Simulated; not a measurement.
# What PBE and r²SCAN cost for Mo24CoS48

The system is a supercell of composition Mo24CoS48. A run at the r²SCAN level (73 atoms, 1×1×1 shifted k mesh) took 29 s, on one NVIDIA H100 GPU and 4 threads of an AMD EPYC 7R13 (Zen 3).

Cell: 73 atoms, edges of 10.816, 10.816 and 12.083 Å, angles of 90°, 90° and 120°, 16.77 Å³ per atom. Single point with forces, run with an electronic-structure code. Settings: plane waves to 500 eV with PAW (an earlier set); a 1×1×1 shifted k mesh; spin-polarised; total moment held. r²SCAN took 29 s on one NVIDIA H100 GPU and 4 threads of an AMD EPYC 7R13 (Zen 3). Result: gap 0.19 eV, net moment 1.00 μB.

Starting cell: 73 atoms, edges of 10.816, 10.816 and 12.083 Å, angles of 90°, 90° and 120°, 16.77 Å³ per atom. Its atoms' positions may differ from those above. Relaxation of the atoms, run with an electronic-structure code. Settings: plane waves to 420 eV with PAW (an earlier set); a 1×1×1 shifted k mesh; spin-polarised; total moment held. PBE took 34 s on one NVIDIA H100 GPU and 4 threads of an AMD EPYC 7R13 (Zen 3). Result: gap 0.16 eV, net moment 1.00 μB.

Times are wall-clock times, each measured once on a host shared with other jobs, which makes it rough. Other jobs may have used the GPU too. The program was a development build of December 2026, and later builds may differ in speed. With spin, its times can include a search for a lower state. Gaps lie between the cell's highest filled and lowest empty level on the k mesh. Some runs may not have reached the lowest state. The results hold for the settings shown, and need not be converged.
